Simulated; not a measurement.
The cost of calculations on C2H3ClSi

C2H3ClSi has 7 atoms, and is taken here as neutral and with spin multiplicity 1. A run at the CCSD(T)/def2-TZVPP level (188 basis functions) took 35 s, on 2 threads of an AMD EPYC 7B13 (Zen 3). Every run below took under a minute.

Neighbour distances include: C–Cl 1.74 Å, Si–C 1.68 Å, C–C 1.30 Å, Si–H 1.47 Å. Single points, computed with an electronic-structure code. Settings: def2-TZVPP (188 functions). Each one ran with 2 threads of an AMD EPYC 7B13 (Zen 3).

Method     Energy (hartree)  Correlation energy (hartree)  HOMO–LUMO gap (eV)  Wall time  Notes
PBE-D4     −827.23255        –                             –                   1.7 s
r²SCAN-D4  −827.56036        –                             –                   3.2 s
B3LYP-D4   −827.71295        –                             –                   2.1 s
PBE0-D4    −827.29576        –                             5.07                2.3 s
ωB97M-V    −827.58226        –                             –                   6.5 s
CCSD(T)    −826.55217        −0.69322                      –                   35 s       12 frozen orbitals

At the same numerical settings on the same kind of machine, r²SCAN-D4 took about 1.9 times as long as PBE-D4, ωB97M-V about 3.9 times and CCSD(T) about 21 times.

The CCSD(T) run was launched with:
    dft run in.yaml --threads 2 --pin off --events-out ev --progress --plain --max-ram 4352MiB

Each time is the wall time of a single run on a shared host, where other jobs can slow it. The program was a development build of December 2026, and later builds may differ in speed. Unless noted, its times include a search for a lower state from other starts. Results belong to these settings; their convergence is not shown here.
